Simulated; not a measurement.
# Cu4Se2: results and run times by method

Cu4Se2 has 6 atoms, and is taken here as neutral and with spin multiplicity 1. A run at the RPA@PBE/def2-TZVP level (276 basis functions) needed 7.0 s, on 4 threads of an AMD EPYC 9R45 (Zen 5), building on an earlier run.

Neighbour distances: Cu–Se 2.28 to 2.47 Å, Cu–Cu 2.37 to 2.76 Å. Single points, run with an electronic-structure code. Settings: no search from other starts. Hardware for each run: 4 threads of an AMD EPYC 9R45 (Zen 5).

| Method | Basis | Energy (hartree) | Correlation energy (hartree) | HOMO–LUMO gap (eV) | Dipole (D) | Wall time | Notes |
| --- | --- | --- | --- | --- | --- | --- | --- |
| PBE-D4 | def2-TZVP (276 functions) | −11363.77226 | – | 0.34 | – | 2.3 s | started from an earlier run |
| r²SCAN-D4 | def2-TZVP (276 functions) | −11365.37109 | – | 0.49 | 4.03 | 6.5 s | started from an earlier run; also forces |
| HF | 6-31G (162 functions) | −11353.62718 | – | 6.33 | – | 2.0 s |  |
| PBE0-D4 | def2-TZVP (276 functions) | −11363.88496 | – | 2.02 | – | 6.5 s | started from an earlier run |
| r²SCAN0-D4 | def2-TZVP (276 functions) | −11365.12291 | – | 2.14 | – | 8.5 s | started from an earlier run |
| r²SCANh-D4 | def2-TZVP (276 functions) | −11365.26831 | – | 1.16 | – | 8.0 s | started from an earlier run |
| PBE-QIDH | def2-TZVP (276 functions) | −11362.09810 | – | – | – | 10 s | 54 frozen orbitals; started from an earlier run |
| MP2 | def2-TZVP (276 functions) | −11357.88301 | −2.31740 | – | – | 7.5 s | 54 frozen orbitals; started from an earlier run |
| RPA@PBE | def2-TZVP (276 functions) | −11358.27928 | −2.97401 | – | – | 7.0 s | 54 frozen orbitals; started from an earlier run |

No ratio to PBE-D4/def2-TZVP is drawn for the higher levels, because of different settings or a start from an earlier run.

The RPA@PBE/def2-TZVP run was launched with `dft run in.yaml --threads 4 --pin off --events-out ev --progress --plain --max-ram 4787MiB`.

Each time is the wall time of a single run on a shared host, where other jobs can slow it. The times of the program are those of a development build of December 2026. The results hold for the settings shown, and need not be converged.
